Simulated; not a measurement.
# C2H5NZn: results and run times by method

C2H5NZn has 9 atoms, and is taken here as neutral and with spin multiplicity 1. A run at the CCSD(T)/def2-TZVPP level (227 basis functions) took 87 s, on 4 threads of an Arm Neoverse V2. Every run below took under five minutes.

Neighbour distances: C–N 1.26 to 1.44 Å, C–H 1.09 to 1.10 Å. No bond of normal length joins C2H5N and Zn, which come within 3.01 Å. Single points, run with an electronic-structure code. Hardware for each run: 4 threads of an Arm Neoverse V2.

| Method | Basis | Energy (hartree) | Correlation energy (hartree) | HOMO–LUMO gap (eV) | Dipole (D) | Wall time | Notes |
| --- | --- | --- | --- | --- | --- | --- | --- |
| PBE-D4 | def2-TZVPP (227 functions) | −1912.95319 | – | 3.20 | 2.82 | 1.9 s | also forces |
| r²SCAN-D4 | def2-TZVPP (227 functions) | −1913.28559 | – | 3.63 | 2.99 | 3.9 s | also forces |
| B3LYP-D4 | def2-TZVPP (227 functions) | −1913.46238 | – | 4.78 | 2.90 | 3.5 s | also forces |
| PBE0-D4 | def2-TZVPP (227 functions) | −1912.97795 | – | 5.09 | – | 2.3 s |  |
| ωB97X-V | def2-TZVPP (227 functions) | −1913.16928 | – | 9.22 | – | 6.0 s |  |
| B2PLYP | def2-TZVPP (227 functions) | −1912.99176 | – | – | – | 4.2 s | 12 frozen orbitals |
| MP2 | def2-QZVPP (421 functions) | −1912.07446 | −1.10742 | – | – | 15 s | 12 frozen orbitals |
| CCSD(T) | def2-TZVPP (227 functions) | −1911.98178 | −1.06110 | – | – | 87 s | 12 frozen orbitals |

With matching settings and hardware, r²SCAN-D4/def2-TZVPP took about 2.0 times as long as PBE-D4/def2-TZVPP, and B3LYP-D4/def2-TZVPP about 1.8 times. No ratio to PBE-D4/def2-TZVPP is drawn for the other higher levels, since the runs differ in settings.

The CCSD(T)/def2-TZVPP run was launched with `dft run in.yaml --threads 4 --pin off --events-out ev --progress --plain --max-ram 10444MiB`.

Times are wall-clock times, each measured once on a host shared with other jobs, which makes it rough. The times of the program are those of a development build of December 2026. Unless noted, its times include a search for a lower state from other starts. Results belong to these settings; their convergence is not shown here.
